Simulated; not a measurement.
Timings for CH2InN: PBE, CCSD(T) and more

CH2InN has 5 atoms, and is taken here with a charge of +1 and with spin multiplicity 2. A run at the CCSD(T)/def2-TZVPP level (140 basis functions) finished in 46 s, on 2 threads of an Intel Xeon Platinum 8375C (Ice Lake). Every run below took under a minute.

Neighbour distances: C–N 1.14 Å, In–H 1.85 Å, C–H 1.07 Å. No bond of normal length joins CHN and InH, which come within 2.77 Å. Single points, computed with an electronic-structure code. Settings: unrestricted; core potential. Each one ran with 2 threads of an Intel Xeon Platinum 8375C (Ice Lake).

Method     Basis                       Energy (hartree)  Correlation energy (hartree)  Wall time  Notes
PBE-D4     def2-TZVPP (140 functions)  −283.80974        –                             1.8 s
r²SCAN-D4  def2-TZVPP (140 functions)  −283.93400        –                             3.3 s
B3LYP-D4   def2-TZVPP (140 functions)  −283.99790        –                             2.7 s
PBE0-D4    def2-TZVPP (140 functions)  −283.80555        –                             2.5 s
ωB97M-V    def2-TZVPP (140 functions)  −283.83202        –                             7.0 s
B2PLYP     def2-TZVPP (140 functions)  −283.63741        –                             4.5 s      6 frozen orbitals
MP2        def2-QZVPP (256 functions)  −283.26434        −0.79188                      38 s       6 frozen orbitals
CCSD(T)    def2-TZVPP (140 functions)  −283.08314        −0.61555                      46 s       6 frozen orbitals

No ratio to PBE-D4/def2-TZVPP is drawn for the higher levels, because of different settings or searches for a lower state.

The CCSD(T)/def2-TZVPP run was launched with:
    dft run in.yaml --threads 2 --pin off --events-out ev --progress --plain --max-ram 4352MiB

Times are wall-clock times, each measured once on a shared host, where other jobs can slow it. The program was a development build of December 2026, and later builds may differ in speed. Unless noted, its times include a search for a lower state from other starts. The results hold for the settings shown, and need not be converged.
